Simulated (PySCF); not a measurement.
# How long does PBE0 take for C5H8BNO2?

C5H8BNO2 (SMILES N#CCC1CCOBO1) has 17 atoms, and is taken here as neutral and with spin multiplicity 1. An NMR calculation at the PBE0/pcSseg-1 level (193 basis functions) finished in 27 s in PySCF, on 1 thread of an Arm Neoverse V1.

Neighbour distances include: C–O 1.41 Å, C–N 1.14 Å, B–O 1.35 to 1.36 Å, C–C 1.44 to 1.54 Å. NMR calculations, computed with PySCF 2.14.0 (with in-house routines). Settings: pcSseg-1 (193 functions); density fitting.

| Method | Mean C shielding (ppm) | Mean H shielding (ppm) | HOMO–LUMO gap (eV) | Wall time | Hardware | Notes |
| --- | --- | --- | --- | --- | --- | --- |
| BP86 | 117.0 | 28.38 | 6.77 | 43 s | 1 thread, Arm Neoverse V1 |  |
| PBE0 | 122.6 | 28.47 | 9.34 | 27 s | 1 thread, Arm Neoverse V1 |  |
| mPW1PW91 | 121.8 | 28.53 | 9.39 | 30 s | 1 thread, Arm Neoverse V2 | also field gradients |

On like hardware and at like settings, PBE0 took about 0.62 times as long as BP86. A ratio under one can come from fewer iterations or a quieter host. No ratio to BP86 is drawn for mPW1PW91, since the runs differ in hardware and settings.

Each time is the wall time of a single run on a host shared with other jobs, which makes it rough. The results hold for the settings shown, and need not be converged.
